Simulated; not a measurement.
# How long does RPA@PBE take for Zn4Br8?

Zn4Br8 has 12 atoms, and is taken here as neutral and with spin multiplicity 1. A run at the RPA@PBE/def2-SVP level (380 basis functions) took 6.0 s, on one NVIDIA H100 GPU and 2 threads of an AMD EPYC 7R13 (Zen 3), building on an earlier run.

Neighbour distances: Zn–Br 2.27 to 2.67 Å, Zn–Zn 3.05 Å. Single points, run with an electronic-structure code. Settings: no search from other starts.

| Method | Basis | Energy (hartree) | Correlation energy (hartree) | HOMO–LUMO gap (eV) | Wall time | Hardware | Notes |
| --- | --- | --- | --- | --- | --- | --- | --- |
| PBE-D4 | def2-SVP (380 functions) | −27703.73050 | – | 3.37 | 2.7 s | 1 × NVIDIA H100 + 2 threads, AMD EPYC 7R13 (Zen 3) | started from an earlier run |
| r²SCAN-D4 | def2-TZVP (576 functions) | −27711.26891 | – | 4.14 | 3.8 s | 1 × NVIDIA H100 + 2 threads, AMD EPYC 7R13 (Zen 3) | density fitting; started from an earlier run |
| HF | STO-3G (216 functions) | −27386.67848 | – | 7.82 | 3.7 min | 2 threads, AMD EPYC 7R13 (Zen 3) |  |
| PBE0-D4 | def2-SVP (380 functions) | −27704.57474 | – | 5.46 | 6.0 s | 1 × NVIDIA H100 + 2 threads, AMD EPYC 7R13 (Zen 3) | started from an earlier run |
| MP2 | def2-SVP (380 functions) | −27690.71642 | −3.04790 | – | 4.6 s | 1 × NVIDIA H100 + 2 threads, AMD EPYC 7R13 (Zen 3) | 108 frozen orbitals; started from an earlier run |
| RPA@PBE | def2-SVP (380 functions) | −27691.57672 | −4.08916 | – | 6.0 s | 1 × NVIDIA H100 + 2 threads, AMD EPYC 7R13 (Zen 3) | 108 frozen orbitals; started from an earlier run |

No ratio to PBE-D4/def2-SVP is drawn for the higher levels, because of different settings or a start from an earlier run.

The RPA@PBE/def2-SVP run was launched with `dft run in.yaml --threads 2 --pin off --events-out ev --progress --plain --max-ram 22528MiB --backend cuda --devices 0, --max-vram 18GiB`.

Each time is the wall time of a single run on a shared host, where other jobs can slow it. Other jobs may have used the GPU too. The times of the program are those of a development build of December 2026. The results hold for the settings shown, and need not be converged.
